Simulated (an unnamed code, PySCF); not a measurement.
How long does CCSD(T) take for Si2NH7O?

Si2NH7O (SMILES N[SiH2][SiH2]O) has 11 atoms, and is taken here as neutral and with spin multiplicity 1. A run at the CCSD(T)/def2-TZVPP level (244 basis functions) needed 90 s in the unnamed code, on 4 threads of an Arm Neoverse V1.

Neighbour distances include: Si–Si 2.35 Å, Si–O 1.66 Å, Si–N 1.74 Å, Si–H 1.49 Å. Single points, computed with the unnamed code. Each one ran with 4 threads of an Arm Neoverse V1.

Method        Basis                       Energy (hartree)  Correlation energy (hartree)  HOMO–LUMO gap (eV)  Dipole (D)  Wall time  Notes
LDA           def2-TZVPP (244 functions)  −709.95704        –                             4.72                –           1.1 s
revPBE-D4     def2-TZVPP (244 functions)  −713.16852        –                             4.88                –           1.8 s
B97M-V        def2-TZVPP (244 functions)  −713.13235        –                             5.34                –           7.5 s
r²SCAN-D4     def2-TZVPP (244 functions)  −713.19253        –                             5.46                2.63        4.3 s      also forces
CAM-B3LYP-D4  def2-TZVPP (244 functions)  −713.28500        –                             9.22                –           3.0 s
HSE06-D4      def2-TZVPP (244 functions)  −712.90703        –                             6.14                –           2.9 s
PBE0-D4       def2-TZVPP (244 functions)  −712.92746        –                             6.91                –           2.6 s
B2PLYP        def2-TZVPP (244 functions)  −712.97636        –                             –                   –           4.6 s      12 frozen orbitals
MP2           def2-QZVPP (464 functions)  −712.19147        −0.76463                      –                   –           18 s       12 frozen orbitals
RPA@PBE       def2-TZVPP (244 functions)  −712.55293        −1.20823                      –                   –           4.6 s      12 frozen orbitals
CCSD(T)       def2-TZVPP (244 functions)  −712.18429        −0.78237                      –                   –           90 s       12 frozen orbitals

With matching settings and hardware, B2PLYP/def2-TZVPP took about 4.0 times as long as LDA/def2-TZVPP, RPA@PBE/def2-TZVPP about 4.0 times and CCSD(T)/def2-TZVPP about 78 times. No ratio to LDA/def2-TZVPP is drawn for r²SCAN-D4/def2-TZVPP or MP2/def2-QZVPP, since the runs differ in settings.

Another geometry was used too. Neighbour distances include: Si–Si 2.35 Å, Si–O 1.67 Å, Si–N 1.74 Å, Si–H 1.49 to 1.51 Å. NMR calculations, computed with PySCF 2.14.0 (with in-house routines). Settings: pcSseg-2 (256 functions); density fitting. Each one ran with 1 thread of an Arm Neoverse V1.

Method  Mean H shielding (ppm)  HOMO–LUMO gap (eV)
PBE     28.26                   4.48
PBE0    28.39                   6.61

The CCSD(T)/def2-TZVPP run was launched with:
    dft run in.yaml --threads 4 --pin off --events-out ev --progress --plain --max-ram 10444MiB

Each time is the wall time of a single run on a shared host, where other jobs can slow it. The unnamed code was a development build of December 2026, and later builds may differ in speed. Unless noted, its times include a search for a lower state from other starts. The results hold for the settings shown, and need not be converged.
